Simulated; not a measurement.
# What r²SCAN and ωB97M-V cost for CH3ClFOTa

CH3ClFOTa (SMILES [CH3][Ta](=[O])([F])[Cl]) has 8 atoms, and is taken here as neutral and with spin multiplicity 3, which need not be its ground state. A run at the ωB97M-V/x2c-TZVPPall level (274 basis functions) finished in 1.7 min, on 4 threads of an Intel Xeon 6975P-C (Granite Rapids). Every run below took under five minutes.

Neighbour distances include: Ta–Cl 2.30 Å, Ta–F 1.87 Å, Ta–O 1.71 Å, Ta–C 2.14 Å. Single point with forces, computed with an electronic-structure code. Settings: def2-TZVP (188 functions); unrestricted; core potential. r²SCAN-D3(BJ) took 11 s on 4 threads of an Intel Xeon 6975P-C (Granite Rapids). Result: energy −732.26195 hartree, dipole 4.44 D.

Another geometry was used too. Neighbour distances include: Ta–Cl 2.35 Å, Ta–F 1.83 Å, Ta–O 1.75 Å, Ta–C 2.22 Å. No bond of normal length joins CH2ClFOTa and H, which come within 1.35 Å. The geometry need not be a minimum. Single point with forces, run with an electronic-structure code. Settings: x2c-TZVPPall (274 functions); unrestricted. ωB97M-V took 1.7 min on 4 threads of an Intel Xeon 6975P-C (Granite Rapids). Result: energy −16283.00364 hartree, dipole 1.04 D.

The ωB97M-V/x2c-TZVPPall run was launched with `dft run in.yaml --threads 4 --pin off --events-out ev --progress --plain --max-ram 10444MiB`.

Times are wall-clock times, each measured once on a host shared with other jobs, which makes it rough. The program was a development build of December 2026, and later builds may differ in speed. Unless noted, its times include a search for a lower state from other starts. Results belong to these settings; their convergence is not shown here.
